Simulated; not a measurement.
# Timings for NaSi2H2F: HF and r²SCAN

NaSi2H2F (SMILES F[Si][SiH2][Na]) has 6 atoms, and is taken here as neutral and with spin multiplicity 1. A run at the r²SCAN-D4/def2-SVP level (75 basis functions) took 7.0 s, on 1 thread of an AMD EPYC (Zen 3). Every run below took under ten seconds.

Neighbour distances: Si–Si 2.26 Å, Na–Si 2.77 Å, Si–F 1.70 Å, Si–H 1.50 Å. Single points, run with an electronic-structure code. Each one ran with 1 thread of an AMD EPYC (Zen 3).
- r²SCAN-D4 (def2-SVP, 75 functions; no search from other starts): 7.0 s; energy −841.86914 hartree
- HF (STO-3G, 34 functions): 0.99 s; energy −830.16571 hartree

No ratio is drawn from the two times, since the runs differ in settings.

The r²SCAN-D4/def2-SVP run was launched with `dft run input.yaml --threads 1 --pin off --max-ram 2610MiB --events-out events.jsonl --progress --plain --runs-dir runs`.

Times are wall-clock times, each measured once on a host shared with other jobs, which makes it rough. The times of the program are those of a development build of December 2026. Unless noted, its times include a search for a lower state from other starts. Results belong to these settings; their convergence is not shown here.
